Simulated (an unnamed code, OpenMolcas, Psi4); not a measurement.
# SiOCl2F: results and run times by method

SiOCl2F has 5 atoms, and is taken here with a charge of +1 and with spin multiplicity 1. A run at the BCCD(T)/cc-pVDZ level (82 basis functions) took 50 s in the unnamed code, on 1 thread of an Arm Neoverse V2.

Neighbour distances: Si–Cl 2.01 Å, Si–F 1.57 Å, Si–O 1.64 Å. Single points, computed with the unnamed code. Settings: cc-pVDZ (82 functions). Each run used 1 thread of an Arm Neoverse V2.

| Method | Energy (hartree) | Correlation energy (hartree) | HOMO–LUMO gap (eV) | Wall time | Notes |
| --- | --- | --- | --- | --- | --- |
| PBE | −1383.93748 | – | – | 14 s |  |
| revPBE | −1384.34086 | – | – | 14 s |  |
| r²SCAN | −1384.45561 | – | – | 32 s |  |
| HF | −1381.85294 | – | 7.46 | 6.3 s |  |
| B3LYP | −1384.64506 | – | 1.39 | 14 s |  |
| HSE06 | −1383.97373 | – | 0.98 | 17 s |  |
| PBE0 | −1384.00043 | – | 1.73 | 15 s |  |
| B2PLYP | −1384.06176 | – | – | 27 s | 17 frozen orbitals |
| MP2 | −1382.55110 | −0.69816 | – | 11 s | 17 frozen orbitals |
| RPA@PBE0 | −1382.86188 | −1.06865 | – | 28 s | 17 frozen orbitals |
| BCCD(T) | −1382.66481 | −0.81187 | – | 50 s | 17 frozen orbitals |

No ratio to PBE is drawn for the higher levels, because of different settings or searches for a lower state. MP2 gives 86 % of the correlation energy of BCCD(T).

The geometry is the same as above. Single points, run with Psi4 1.11. Settings: cc-pVDZ (82 functions). Hardware for each run: 1 thread of an AMD EPYC 7R43 (Zen 3).

| Method | Energy (hartree) | Correlation energy (hartree) | HOMO–LUMO gap (eV) | Notes |
| --- | --- | --- | --- | --- |
| HF | −1381.85294 | – | 7.46 |  |
| ωB97M-V | −1384.48876 | – | 5.61 |  |
| DSD-PBEP86 | −1383.33197 | – | – | 17 frozen orbitals; density fitting for correlation |
| MP2 | −1382.55110 | −0.69816 | – | 17 frozen orbitals |
| MP3 | −1382.57521 | −0.72227 | – | 17 frozen orbitals |

The geometry is the same as above. Single points, run with OpenMolcas 26.06. Settings: cc-pVDZ (82 functions). Hardware for each run: 1 thread of an Intel Xeon Platinum 8259CL (Cascade Lake).

| Method | Energy (hartree) | Correlation energy (hartree) | HOMO–LUMO gap (eV) | Notes |
| --- | --- | --- | --- | --- |
| PBE | −1383.93748 | – | 0.52 |  |
| TPSS | −1384.70270 | – | 0.31 |  |
| HF | −1381.85294 | – | 7.46 |  |
| PBE0 | −1384.00042 | – | 1.73 |  |
| B2PLYP | −1384.06176 | – | – | 17 frozen orbitals |
| MP2 | −1382.55110 | −0.69816 | – | 17 frozen orbitals |

The BCCD(T) run was launched with `dft run molecule.yaml --threads 1 --pin off --max-ram 3480MiB --events-out events.jsonl --progress --plain --runs-dir runs`.

Times are wall-clock times, each measured once on a host shared with other jobs, which makes it rough. The unnamed code was a development build of December 2026, and later builds may differ in speed. Unless noted, its times include a search for a lower state from other starts. The results hold for the settings shown, and need not be converged.
